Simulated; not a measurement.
# CCo at 8 levels of theory: results, times and hardware

CCo has 2 atoms, and is taken here as neutral and with spin multiplicity 6, which need not be its ground state. A run at the RPA@PBE/def2-TZVPP level (95 basis functions) needed 9.0 s, on one NVIDIA H100 GPU and 2 threads of an AMD EPYC 7R13 (Zen 3). Every run below took under a minute.

Neighbour distances: Co–C 1.61 Å. Single points, run with an electronic-structure code. Settings: unrestricted.

| Method | Basis | Energy (hartree) | Correlation energy (hartree) | Wall time | Hardware | Notes |
| --- | --- | --- | --- | --- | --- | --- |
| PBE | def2-SVP (45 functions) | −1420.11796 | – | 16 s | 1 thread, Arm Neoverse V1 |  |
| r²SCAN | def2-SVP (45 functions) | −1420.37147 | – | 28 s | 1 thread, Arm Neoverse V1 |  |
| HF | def2-SVP (45 functions) | −1418.79896 | – | 4.3 s | 1 thread, Arm Neoverse V1 |  |
| B3LYP | def2-SVP (45 functions) | −1420.43607 | – | 12 s | 1 thread, Arm Neoverse V1 |  |
| HSE06 | def2-SVP (45 functions) | −1420.11077 | – | 12 s | 1 thread, Arm Neoverse V1 |  |
| ωB97M-V | def2-SVP (45 functions) | −1420.29558 | – | 42 s | 1 thread, Arm Neoverse V1 |  |
| B2PLYP | def2-SVP (45 functions) | −1420.03947 | – | 25 s | 1 thread, Arm Neoverse V1 | 10 frozen orbitals |
| RPA@PBE | def2-SVP (45 functions) | −1419.24587 | −0.52537 | 19 s | 1 thread, Arm Neoverse V1 | 10 frozen orbitals |
| RPA@PBE | def2-TZVPP (95 functions) | −1419.66356 | −0.71448 | 9.0 s | 1 × NVIDIA H100 + 2 threads, AMD EPYC 7R13 (Zen 3) | 10 frozen orbitals |

No ratio to PBE/def2-SVP is drawn for the higher levels, because of different hardware or settings or searches for a lower state. ⟨S²⟩ of the unrestricted determinant reaches 9.58, against 8.75 for a pure spin state. A busy host probably lengthened the run of RPA@PBE/def2-TZVPP.

The RPA@PBE/def2-TZVPP run was launched with `dft run in.yaml --threads 2 --pin off --events-out ev --progress --plain --max-ram 15360MiB --backend cuda --devices 0, --max-vram 18GiB`.

Times are wall-clock times, each measured once on a host shared with other jobs, which makes it rough. Other jobs may have used the GPU too. The times of the program are those of a development build of December 2026. Unless noted, its times include a search for a lower state from other starts. The results hold for the settings shown, and need not be converged.
